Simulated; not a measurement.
# CdIn2Se4: results and run times by method

The system is a crystal of composition CdIn2Se4. A run at the HSE06 level (7 atoms, 4×4×4 k mesh) finished in 4.9 min, on 4 threads of an Arm Neoverse V1. Every run below took under ten minutes.

Cell: 7 atoms, space group I-42m, edges of 7.288 Å, angles of 132.9°, 132.9° and 68.9°, 29.17 Å³ per atom. Single points with forces, stress and bands on a path, run with an electronic-structure code. Settings: no spin polarisation. Each one ran with 4 threads of an Arm Neoverse V1.

| Method | Basis | k mesh | Gap (eV) | Pressure (GPa) | Largest force (eV/Å) | Wall time | Notes |
| --- | --- | --- | --- | --- | --- | --- | --- |
| PBE | PAW, 420 eV | 6×6×6 | 0.83 | 1.7 | 0.213 | 27 s |  |
| r²SCAN | PAW, 500 eV | 6×6×6 | 1.24 | 0.0 | 0.000 | 28 s |  |
| HSE06 | PAW, 420 eV | 4×4×4 | 1.66 | 0.0 | 0.077 | 4.9 min |  |
| PBE0 | PAW, 420 eV | 4×4×4 | 2.27 | −0.2 | 0.087 | 4.9 min | also fields on a grid |

No ratio to PBE is drawn for r²SCAN, HSE06 or PBE0, since the runs differ in settings.

Starting cell: 7 atoms, space group I-42m, edges of 7.361 Å, angles of 132.9°, 132.9° and 68.9°, 30.07 Å³ per atom. Relaxation of cell and atoms, computed with an electronic-structure code. Settings: plane waves to 500 eV with PAW; a 6×6×6 k mesh; no spin polarisation. r²SCAN took 1.9 min on 4 threads of an Arm Neoverse V1. Result: relaxed volume 29.17 Å³/atom, gap 1.24 eV.

The HSE06 run was launched with `dft run input.yaml --threads 4 --pin off --max-ram 5529MiB --backend cpu --events-out ev --progress --plain --runs-dir out`.

Each time is the wall time of a single run on a shared host, where other jobs can slow it. The times of the program are those of a development build of December 2026. Gaps are read on the k mesh, which can miss the band edges. Results belong to these settings; their convergence is not shown here.
